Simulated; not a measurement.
# What PBEsol and HSE06 cost for Zr30TaO64

The system is a supercell of composition Zr30TaO64 with a charge of −1 per cell. A run at the HSE06 level (95 atoms, 1×1×1 shifted k mesh) finished in 2.0 min, on one NVIDIA GB300 GPU and 8 threads of an Arm Neoverse V2.

Cell: 95 atoms, edges of 10.256, 10.423 and 10.590 Å, angles of 90°, 99.6° and 90°, 11.75 Å³ per atom. Single point with forces, populations and analysis of states, run with an electronic-structure code. Settings: plane waves to 420 eV with PAW; a 1×1×1 shifted k mesh; spin-polarised; symmetry off. HSE06 took 2.0 min on one NVIDIA GB300 GPU and 8 threads of an Arm Neoverse V2. Result: gap 2.13 eV, largest force 1.138 eV/Å.

The forces show that the atoms are well away from equilibrium.

Starting cell: 95 atoms, edges of 10.256, 10.423 and 10.590 Å, angles of 90°, 99.6° and 90°, 11.75 Å³ per atom. Its atoms' positions may differ from those above. Relaxation of the atoms, computed with an electronic-structure code. Further output: populations. Settings: plane waves to 420 eV with PAW; a 1×1×1 shifted k mesh; no spin polarisation; symmetry off. PBEsol took 9.8 s on one NVIDIA GB200 GPU and 8 threads of an Arm Neoverse V2. Result: gap 0.01 eV.

The HSE06 run was launched with `dft run in.yaml --threads 8 --pin off --max-ram 118750MiB --runs-dir r --events-out ev --progress --plain --backend cuda --devices 0,`.

Each time is the wall time of a single run on a host shared with other jobs, which makes it rough. Other jobs may have used the GPU too. The program was a development build of December 2026, and later builds may differ in speed. With spin, its times can include a search for a lower state. Gaps lie between the cell's highest filled and lowest empty level on the k mesh. Some runs may not have reached the lowest state. The results hold for the settings shown, and need not be converged.
